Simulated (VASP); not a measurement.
# The cost of calculations on CuF

The system is a crystal of composition CuF. A run at the HSE06 level (4 atoms, 4×4×2 k mesh) needed 13 min in VASP, with 4 MPI ranks on an Intel Xeon Platinum 8375C (Ice Lake).

Cell: 4 atoms, space group C2/c, edges of 3.033, 3.033 and 5.371 Å, angles of 82.4°, 82.4° and 72.5°, 11.61 Å³ per atom. Single point with forces and stress, run with VASP 6.6.1. Settings: plane waves to 660 eV with PAW (Cu, F); a 9×9×5 k mesh; no spin polarisation. r²SCAN took 14 min with 1 MPI rank on a virtual AMD Turin. Result: no gap, pressure 7.5 GPa, largest force 0.106 eV/Å.

The time of r²SCAN includes a first step with PBE, which took 3.4 min. A busy host probably lengthened the run of r²SCAN.

Another cell: 4 atoms, space group C2/c, edges of 3.007, 3.007 and 5.318 Å, angles of 82.3°, 82.3° and 72.3°, 11.30 Å³ per atom. Single point with forces, stress, populations and fields on a grid, run with VASP 6.6.1. Settings: plane waves to 520 eV with PAW (Cu, F); a 4×4×2 k mesh; spin-polarised. HSE06 took 13 min with 4 MPI ranks on an Intel Xeon Platinum 8375C (Ice Lake). Result: gap 0.93 eV, pressure 14.9 GPa, largest force 0.212 eV/Å.

The time of HSE06 includes a first step with PBE, which took 11 s.

Each step of the HSE06 run was launched with `mpirun -np 4 vasp_std > vasp.out`.

Each time is the wall time of a single run on a shared host, where other jobs can slow it. Gaps are read on the k mesh, which can miss the band edges. The results hold for the settings shown, and need not be converged.
